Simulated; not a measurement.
# How long does HSE06 take for Al31BiN32?

The system is a supercell of composition Al31BiN32 with a charge of −1 per cell. A run at the HSE06 level (64 atoms, 1×1×1 shifted k mesh) needed 4.0 min, on 7 threads of an Arm Neoverse V2. Every run below took under five minutes.

Starting cell: 64 atoms, edges of 8.755 Å, angles of 90°, 10.49 Å³ per atom. Relaxation of the atoms, run with an electronic-structure code. Further output: populations. Settings: plane waves to 420 eV with PAW; a 1×1×1 shifted k mesh; spin-polarised; symmetry off. PBEsol took 71 s on 7 threads of an Arm Neoverse V2. Result: gap 0.34 eV, net moment 1.00 μB.

Cell: 64 atoms, edges of 8.755 Å, angles of 90°, 10.49 Å³ per atom. Its atoms' positions may differ from those above. Single point with forces, populations and analysis of states, run with an electronic-structure code. Settings: plane waves to 420 eV with PAW; a 1×1×1 shifted k mesh; spin-polarised; symmetry off. HSE06 took 4.0 min on 7 threads of an Arm Neoverse V2. Result: gap 1.08 eV, largest force 0.494 eV/Å, net moment 1.00 μB.

The HSE06 run was launched with `dft run in.yaml --threads 7 --pin off --max-ram 13300MiB --runs-dir r --events-out ev --progress --plain`.

Each time is the wall time of a single run on a shared host, where other jobs can slow it. The program was a development build of December 2026, and later builds may differ in speed. With spin, its times can include a search for a lower state. Gaps lie between the cell's highest filled and lowest empty level on the k mesh. The 1×1×1 mesh is coarse, and a denser one would cost more. Results belong to these settings; their convergence is not shown here.
